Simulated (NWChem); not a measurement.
# C2H7BClGa: results and run times by method

C2H7BClGa (SMILES [CH3][Ga]([CH3])[BH]Cl) has 12 atoms, and is taken here as neutral and with spin multiplicity 1. A run at the B3LYP/6-31G* level (113 basis functions) took 78 s in NWChem, on 1 thread of an Intel Xeon Platinum 8488C (Sapphire Rapids).

Neighbour distances include: Ga–C 1.98 Å, Ga–B 2.09 Å, B–Cl 1.76 Å, C–H 1.09 to 1.10 Å. Single points with forces, computed with NWChem 7.3.0.
- PBE (3-21G, 76 functions): 21 s on 1 thread of an AMD EPYC 9R45 (Zen 5); energy −2477.46157 hartree, dipole 1.65 D
- HF (3-21G, 76 functions): 11 s on 1 thread of an Intel Xeon Platinum 8488C (Sapphire Rapids); energy −2475.08839 hartree, HOMO–LUMO gap 11.39 eV, dipole 2.05 D
- B3LYP (6-31G*, 113 functions; Cartesian functions): 78 s on 1 thread of an Intel Xeon Platinum 8488C (Sapphire Rapids); energy −2490.12554 hartree, HOMO–LUMO gap 4.77 eV, dipole 1.19 D

No ratio to PBE/3-21G is drawn for B3LYP/6-31G*, since the runs differ in hardware and settings.

The B3LYP/6-31G* run was launched with `python run.py`.

Times are wall-clock times, each measured once on a shared host, where other jobs can slow it. The results hold for the settings shown, and need not be converged.
